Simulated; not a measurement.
How long does r²SCAN take for C3H2FSn?

C3H2FSn has 7 atoms, and is taken here with a charge of +1 and with spin multiplicity 1. A run at the r²SCAN-D4/def2-SVP level (92 basis functions) needed 2.9 s, on 1 thread of an Arm Neoverse V1. Every run below took under ten seconds.

Neighbour distances: Sn–C 2.27 Å, C–F 1.27 Å, C–C 1.21 to 1.48 Å, C–H 1.11 Å. Single points, computed with an electronic-structure code. Hardware for each run: 1 thread of an Arm Neoverse V1.

Method     Basis                    Energy (hartree)  Wall time  Notes
r²SCAN-D4  def2-SVP (92 functions)  −429.07704        2.9 s      no search from other starts; core potential
HF         STO-3G (49 functions)    −6174.41899       0.74 s

No cost ratio is given, since the runs differ in settings.

The r²SCAN-D4/def2-SVP run was launched with:
    dft run input.yaml --threads 1 --pin off --max-ram 2610MiB --events-out events.jsonl --progress --plain --runs-dir runs

Each time is the wall time of a single run on a host shared with other jobs, which makes it rough. The times of the program are those of a development build of December 2026. Unless noted, its times include a search for a lower state from other starts. Results belong to these settings; their convergence is not shown here.
